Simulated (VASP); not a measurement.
# TiSi16O32: results and run times by method

The system is a supercell of composition TiSi16O32 with a charge of +3 per cell. A run at the HSE06 level (49 atoms, 1×1×1 k mesh) took 25 min in VASP, on one NVIDIA H100 GPU and 4 MPI ranks on an AMD EPYC 7R13 (Zen 3).

Cell: 49 atoms, edges of 10.098 Å, angles of 119.6°, 119.6° and 90.7°, 14.95 Å³ per atom. Single points with forces, stress and populations, run with VASP 6.6.1. Settings: a 1×1×1 k mesh; spin-polarised; total moment held.
- PBE (plane waves to 520 eV with PAW (O, Si, Ti_sv)): 16 min with 1 MPI rank on an Intel Xeon Platinum 8481C (Sapphire Rapids); largest force 0.045 eV/Å, net moment 1.00 μB
- r²SCAN (plane waves to 580 eV with PAW (O, Si, Ti_sv); also fields on a grid): 24 min with 1 MPI rank on an AMD EPYC (Zen 5); largest force 0.359 eV/Å, net moment 1.00 μB
- HSE06 (plane waves to 520 eV with PAW (O, Si, Ti_sv); PRECFOCK = Fast; also field gradients): 25 min on one NVIDIA H100 GPU and 4 MPI ranks on an AMD EPYC 7R13 (Zen 3); largest force 0.436 eV/Å, net moment 1.00 μB

No ratio to PBE is drawn for r²SCAN or HSE06, since the runs differ in hardware and settings. The times of r²SCAN and HSE06 include a first step with PBE, which took 8.4 min and 5.7 min. A busy host probably lengthened the run of HSE06.

Each step of the HSE06 run was launched with `mpirun -np 4 vasp_std > vasp.out`.

Each time is the wall time of a single run on a shared host, where other jobs can slow it. Other jobs may have used the GPU too. The 1×1×1 mesh is coarse, and a denser one would cost more. Results belong to these settings; their convergence is not shown here.
